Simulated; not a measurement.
Br2: results and run times by method

Br2 has 2 atoms, and is taken here with a charge of +1 and with spin multiplicity 4, which need not be its ground state. A run at the B2PLYP/def2-QZVPP level (178 basis functions) needed 23 s, on 1 thread of an Intel Xeon 6975P-C (Granite Rapids). Every run below took under a minute.

Neighbour distances: Br–Br 2.19 Å. Single points, computed with an electronic-structure code. Settings: def2-QZVPP (178 functions); unrestricted. Hardware for each run: 1 thread of an Intel Xeon 6975P-C (Granite Rapids).

Method   Energy (hartree)  Wall time  Notes
BLYP     −5148.01067       2.4 s
PBE      −5147.18090       2.4 s
B97M-V   −5147.00300       8.0 s
r²SCAN   −5147.90754       4.7 s
HF       −5144.46624       14 s
B3LYP    −5147.99145       5.0 s
PBE0     −5147.33846       5.5 s
ωB97M-V  −5147.63051       31 s
B2PLYP   −5147.10233       23 s       28 frozen orbitals

No ratio to PBE is drawn for the higher levels, because of searches for a lower state.

The B2PLYP run was launched with:
    dft run in.yaml --threads 1 --pin off --events-out ev --progress --plain --max-ram 2393MiB

Times are wall-clock times, each measured once on a shared host, where other jobs can slow it. The times of the program are those of a development build of December 2026. Unless noted, its times include a search for a lower state from other starts. The results hold for the settings shown, and need not be converged.
